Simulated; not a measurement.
# How long does CCSD(T) take for CH2MgSi?

CH2MgSi (SMILES [CH2]1[Mg][Si]1) has 5 atoms, and is taken here as neutral and with spin multiplicity 3, which need not be its ground state. A run at the CCSD(T)/def2-TZVPP level (133 basis functions) finished in 46 s, on 2 threads of an Arm Neoverse V1.

Neighbour distances: Mg–Si 2.54 Å, Si–C 1.85 Å, Mg–C 2.35 Å, C–H 1.10 Å. Single points, computed with an electronic-structure code. Settings: unrestricted. Each one ran with 2 threads of an Arm Neoverse V1.

| Method | Basis | Energy (hartree) | Wall time | Notes |
| --- | --- | --- | --- | --- |
| r²SCAN-D4 | def2-SVP (60 functions) | −528.50090 | 2.1 s | no search from other starts |
| HF | STO-3G (25 functions) | −521.09729 | 0.18 s |  |

No cost ratio is given, since the runs differ in settings.

Another geometry was used too. Neighbour distances: Mg–Si 2.76 Å, Si–C 1.79 Å, Mg–C 2.26 Å, C–H 1.09 to 1.10 Å. Single point, computed with an electronic-structure code. Settings: def2-TZVPP (133 functions); unrestricted. CCSD(T) (7 frozen orbitals) took 46 s on 2 threads of an Arm Neoverse V1. Result: energy −528.00184 hartree, correlation energy −0.49143 hartree.

The CCSD(T)/def2-TZVPP run was launched with `dft run input.yaml --threads 2 --pin off --max-ram 4350MiB --events-out events.jsonl --progress --plain --runs-dir runs`.

Times are wall-clock times, each measured once on a shared host, where other jobs can slow it. The times of the program are those of a development build of December 2026. Unless noted, its times include a search for a lower state from other starts. The results hold for the settings shown, and need not be converged.
